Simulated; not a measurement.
# Li20 at 3 levels of theory: results, times and hardware

Li20 has 20 atoms, and is taken here with a charge of +1 and with spin multiplicity 2. A run at the PBE0/def2-TZVP level (280 basis functions) took 2.3 min, on 4 threads of an Arm Neoverse N1. Every run below took under five minutes.

Neighbour distances: Li–Li 2.64 to 3.18 Å. Single points, computed with an electronic-structure code. Settings: def2-TZVP (280 functions); unrestricted; no search from other starts. Hardware for each run: 4 threads of an Arm Neoverse N1.

| Method | Energy (hartree) | Wall time | Notes |
| --- | --- | --- | --- |
| PBE | −149.89449 | 67 s | started from an earlier run |
| r²SCAN | −150.22235 | 3.7 min | started from an earlier run |
| PBE0 | −149.96636 | 2.3 min |  |

No ratio to PBE is drawn for r²SCAN or PBE0, because of different settings or a start from an earlier run. ⟨S²⟩ of the unrestricted determinant reaches 1.21, against 0.75 for a pure spin state.

The PBE0 run was launched with `dft run in.yaml --threads 4 --pin off --events-out ev --progress --plain --max-ram 8704MiB`.

Each time is the wall time of a single run on a host shared with other jobs, which makes it rough. The program was a development build of December 2026, and later builds may differ in speed. The results hold for the settings shown, and need not be converged.
